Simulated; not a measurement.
# How long does CCSD(T) take for C2H8AlBSi?

C2H8AlBSi (SMILES BC=[CH][AlH][SiH3]) has 13 atoms, and is taken here as neutral and with spin multiplicity 1. A run at the CCSD(T)/def2-TZVPP level (289 basis functions) finished in 2.8 min, on 4 threads of an Arm Neoverse V2.

Neighbour distances include: Al–Si 2.46 Å, Al–C 1.96 Å, C–C 1.35 Å, B–C 1.54 Å. Single points, run with an electronic-structure code. Each run used 4 threads of an Arm Neoverse V2.

| Method | Basis | Energy (hartree) | Correlation energy (hartree) | HOMO–LUMO gap (eV) | Dipole (D) | Wall time | Notes |
| --- | --- | --- | --- | --- | --- | --- | --- |
| PBE-D4 | def2-TZVPP (289 functions) | −637.33778 | – | 2.74 | 0.74 | 3.1 s | also forces |
| r²SCAN-D4 | def2-TZVPP (289 functions) | −637.65737 | – | 3.18 | 0.71 | 5.5 s | also forces |
| B3LYP-D4 | def2-TZVPP (289 functions) | −637.86080 | – | 4.36 | 0.76 | 6.0 s | also forces |
| PBE0-D4 | def2-TZVPP (289 functions) | −637.41187 | – | 4.73 | – | 3.4 s |  |
| ωB97X-V | def2-TZVPP (289 functions) | −637.66921 | – | 9.03 | – | 9.5 s |  |
| B2PLYP | def2-TZVPP (289 functions) | −637.43994 | – | – | – | 7.5 s | 13 frozen orbitals |
| MP2 | def2-QZVPP (551 functions) | −636.61497 | −0.66232 | – | – | 31 s | 13 frozen orbitals |
| CCSD(T) | def2-TZVPP (289 functions) | −636.64924 | −0.71711 | – | – | 2.8 min | 13 frozen orbitals |

With matching settings and hardware, r²SCAN-D4/def2-TZVPP took about 1.8 times as long as PBE-D4/def2-TZVPP, and B3LYP-D4/def2-TZVPP about 1.9 times. No ratio to PBE-D4/def2-TZVPP is drawn for the other higher levels, since the runs differ in settings.

The CCSD(T)/def2-TZVPP run was launched with `dft run in.yaml --threads 4 --pin off --events-out ev --progress --plain --max-ram 10444MiB`.

Each time is the wall time of a single run on a shared host, where other jobs can slow it. The times of the program are those of a development build of December 2026. Unless noted, its times include a search for a lower state from other starts. The results hold for the settings shown, and need not be converged.
